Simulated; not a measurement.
# Timings for Al2H4Br2: PBE, PBE0 and more

Al2H4Br2 has 8 atoms, and is taken here with a charge of −1 and with spin multiplicity 2. A run at the PBE0-D4/def2-TZVPD level (236 basis functions) finished in 21 s, on 4 threads of an Arm Neoverse V1, building on an earlier run. Every run below took under a minute.

Neighbour distances: Al–Br 2.47 Å, Al–H 1.58 Å. Single points, computed with an electronic-structure code. Settings: def2-TZVPD (236 functions); unrestricted; no search from other starts; started from an earlier run. Each run used 4 threads of an Arm Neoverse V1.

| Method | Energy (hartree) | Wall time |
| --- | --- | --- |
| PBE-D4 | −5634.67724 | 8.0 s |
| r²SCAN-D4 | −5635.64369 | 34 s |
| PBE0-D4 | −5634.90395 | 21 s |

No ratio to PBE-D4 is drawn for r²SCAN-D4 or PBE0-D4, because of a start from an earlier run. The highest filled level lies above zero in at least one run, where the extra charge is then held only by the finite basis.

The PBE0-D4 run was launched with `dft run in.yaml --threads 4 --pin off --events-out ev --progress --plain --max-ram 3916MiB`.

Times are wall-clock times, each measured once on a host shared with other jobs, which makes it rough. The times of the program are those of a development build of December 2026. Results belong to these settings; their convergence is not shown here.
